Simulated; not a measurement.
# C19H14N2Se4 at 2 levels of theory: results, times and hardware

C19H14N2Se4 (SMILES CN(C)c1ccc(-c2ccc(-c3ccc(-c4ccc(C#N)[se]4)[se]3)[se]2)[se]1) has 39 atoms, and is taken here as neutral and with spin multiplicity 3, which need not be its ground state. A run at the PBE0-D4/def2-TZVP level (927 basis functions) finished in 20 s, on one NVIDIA H100 GPU and 2 threads of an AMD EPYC 7R13 (Zen 3).

Neighbour distances: C–Se 1.88 to 1.90 Å, C–N 1.17 to 1.45 Å, C–C 1.39 to 1.43 Å, C–H 1.09 to 1.11 Å. Single points, computed with an electronic-structure code. Settings: def2-TZVP (927 functions); unrestricted; no search from other starts; density fitting. Hardware for each run: one NVIDIA H100 GPU and 2 threads of an AMD EPYC 7R13 (Zen 3).

| Method | Energy (hartree) | Wall time | Notes |
| --- | --- | --- | --- |
| PBE-D4 | −10445.95327 | 13 s | started from an earlier run |
| PBE0-D4 | −10446.28138 | 20 s |  |

No cost ratio is given, since the runs differ in settings.

The PBE0-D4 run was launched with `dft run in.yaml --threads 2 --pin off --events-out ev --progress --plain --max-ram 32768MiB --backend cuda --devices 0, --max-vram 18GiB`.

Each time is the wall time of a single run on a host shared with other jobs, which makes it rough. Other jobs may have used the GPU too. The times of the program are those of a development build of December 2026. The results hold for the settings shown, and need not be converged.
